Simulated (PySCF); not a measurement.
# How long does PBE0 take for C8H14O2?

C8H14O2 (SMILES COC1CCC(=O)CC1C) has 24 atoms, and is taken here as neutral and with spin multiplicity 1. An NMR calculation at the PBE0/pcSseg-1 level (240 basis functions) finished in 60 s in PySCF, on 1 thread of an Arm Neoverse V1. Every run below took under five minutes.

Neighbour distances: C–O 1.20 to 1.42 Å, C–C 1.51 to 1.54 Å, C–H 1.09 to 1.10 Å. NMR calculation with field gradients, computed with PySCF 2.14.0 (with in-house routines). Settings: pcSseg-1 (240 functions); density fitting. PBE0 took 60 s on 1 thread of an Arm Neoverse V1. Result: mean C shielding 118.1 ppm, mean H shielding 29.47 ppm, HOMO–LUMO gap 6.59 eV.

Neighbour distances: C–O 1.20 to 1.42 Å, C–C 1.51 to 1.54 Å, C–H 1.09 to 1.10 Å. Single point, computed with PySCF 2.14.0 (with in-house routines). Settings: def2-SVP (210 functions); density fitting; continuum solvent, benzene. BLYP took 21 s on 1 thread of an Arm Neoverse V1. Result: energy −463.16261 hartree, HOMO–LUMO gap 3.97 eV, dipole 4.03 D.

Each time is the wall time of a single run on a host shared with other jobs, which makes it rough. The results hold for the settings shown, and need not be converged.
